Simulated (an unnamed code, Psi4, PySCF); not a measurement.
BHOCl2: results and run times by method

BHOCl2 (SMILES OB(Cl)Cl) has 5 atoms, and is taken here as neutral and with spin multiplicity 1. A run at the CCSD(T)/def2-QZVPP level (284 basis functions) finished in 6.0 s in the unnamed code, on one NVIDIA H100 GPU and 2 threads of an AMD EPYC 7R13 (Zen 3).

Neighbour distances: B–Cl 1.75 to 1.76 Å, B–O 1.34 Å, O–H 0.96 Å. The geometry need not be a minimum. Single points, run with the unnamed code.

Method     Basis                       Energy (hartree)  Correlation energy (hartree)  HOMO–LUMO gap (eV)  Wall time  Hardware                                                Notes
BLYP-D4    def2-TZVPP (160 functions)  −1021.26806       –                             –                   1.4 s      4 threads, Intel Xeon at 2.5 GHz
PBE-D4     def2-TZVPP (160 functions)  −1020.79820       –                             –                   1.6 s      4 threads, Intel Xeon at 2.5 GHz
B97M-V     def2-TZVPP (160 functions)  −1021.03989       –                             –                   4.0 s      4 threads, Intel Xeon at 2.5 GHz
r²SCAN-D4  def2-TZVPP (160 functions)  −1021.17754       –                             –                   2.7 s      4 threads, Intel Xeon at 2.5 GHz
HF         6-31G (46 functions)        −1019.13612       –                             16.06               0.15 s     4 threads, Intel Xeon Platinum 8488C (Sapphire Rapids)  no search from other starts
B3LYP-D4   def2-TZVPP (160 functions)  −1021.32682       –                             –                   2.0 s      4 threads, Intel Xeon at 2.5 GHz
PBE0-D4    def2-TZVPP (160 functions)  −1020.87572       –                             8.71                2.3 s      4 threads, Intel Xeon at 2.5 GHz
ωB97M-V    def2-TZVPP (160 functions)  −1021.21568       –                             –                   5.5 s      4 threads, Intel Xeon at 2.5 GHz
PBE-QIDH   def2-TZVPP (160 functions)  −1020.69326       –                             –                   3.6 s      4 threads, Intel Xeon at 2.5 GHz                        12 frozen orbitals
MP2        def2-QZVPP (284 functions)  −1020.14896       −0.77622                      –                   9.0 s      4 threads, Intel Xeon at 2.5 GHz                        12 frozen orbitals
RPA@PBE    def2-TZVPP (160 functions)  −1020.42841       −1.13047                      –                   2.5 s      4 threads, Intel Xeon at 2.5 GHz                        12 frozen orbitals
CCSD(T)    def2-TZVPP (160 functions)  −1020.11842       −0.77558                      –                   17 s       4 threads, Intel Xeon at 2.5 GHz                        12 frozen orbitals
CCSD(T)    def2-QZVPP (284 functions)  −1020.21267       −0.83993                      –                   6.0 s      1 × NVIDIA H100 + 2 threads, AMD EPYC 7R13 (Zen 3)      12 frozen orbitals

With matching settings and hardware, PBE-QIDH/def2-TZVPP took about 2.2 times as long as PBE-D4/def2-TZVPP, RPA@PBE/def2-TZVPP about 1.5 times and CCSD(T)/def2-TZVPP about 10 times. No ratio to PBE-D4/def2-TZVPP is drawn for MP2/def2-QZVPP or CCSD(T)/def2-QZVPP, since the runs differ in hardware or settings. MP2/def2-QZVPP gives 92 % of the correlation energy of CCSD(T)/def2-QZVPP.

Neighbour distances: B–Cl 1.75 to 1.76 Å, B–O 1.34 Å, O–H 0.96 Å. Single points, run with PySCF 2.14.0. Settings: def2-TZVPP (160 functions); density fitting. Hardware for each run: 1 thread of an Intel Xeon at 2.3 GHz.

Method     Energy (hartree)  Correlation energy (hartree)  HOMO–LUMO gap (eV)  Dipole (D)  Notes
PBE-D4     −1020.79826       –                             6.25                1.75
r²SCAN-D4  −1021.17771       –                             6.96                1.79
PBE0-D4    −1020.87574       –                             8.71                1.78
PBE-QIDH   −1020.69317       –                             –                   –           12 frozen orbitals
MP2        −1020.05382       −0.71108                      –                   –           12 frozen orbitals
CCSD(T)    −1020.11936       −0.77662                      –                   –           12 frozen orbitals

MP2 gives 92 % of the correlation energy of CCSD(T).

Another geometry was used too. Neighbour distances: B–Cl 1.72 to 1.75 Å, B–O 1.33 Å, O–H 0.96 Å. Single points, run with Psi4 1.11. Each one ran with 1 thread of an AMD EPYC 9R45 (Zen 5).

Method  Basis                        Energy (hartree)  Correlation energy (hartree)  HOMO–LUMO gap (eV)  Dipole (D)  Notes
PBE0    aug-cc-pVDZ (109 functions)  −1020.82885       –                             8.69                1.88
MP2     STO-3G (29 functions)        −1008.18832       −0.09471                      –                   –           12 frozen orbitals
CCSD    6-311G** (94 functions)      −1019.90193       −0.58720                      –                   –           12 frozen orbitals

No ratio to PBE0/aug-cc-pVDZ is drawn for MP2/STO-3G or CCSD/6-311G**, since the runs differ in settings.

Neighbour distances at the start: B–Cl 1.86 Å, B–O 1.41 Å, O–H 1.01 Å. Geometry optimisations, run with the unnamed code.

Method    Basis                    Energy (hartree)  Dipole (D)  Wall time  Hardware
PBE-D4    def2-SVP (69 functions)  −1020.36261       1.91        15 s       1 thread, Intel Xeon Platinum 8488C (Sapphire Rapids)
r²SCAN    def2-SVP (69 functions)  −1020.74579       2.01        36 s       1 thread, Arm Neoverse V2
B3LYP-D4  STO-3G (29 functions)    −1009.82824       2.93        20 s       1 thread, Intel Xeon Platinum 8259CL (Cascade Lake)

No ratio to PBE-D4/def2-SVP is drawn for r²SCAN/def2-SVP or B3LYP-D4/STO-3G, since the runs differ in hardware or settings.

The CCSD(T)/def2-QZVPP run was launched with:
    dft run in.yaml --threads 2 --pin off --events-out ev --progress --plain --max-ram 22528MiB --backend cuda --devices 0, --max-vram 18GiB

Each time is the wall time of a single run on a host shared with other jobs, which makes it rough. Other jobs may have used the GPU too. The unnamed code was a development build of December 2026, and later builds may differ in speed. Unless noted, its times include a search for a lower state from other starts. Results belong to these settings; their convergence is not shown here.
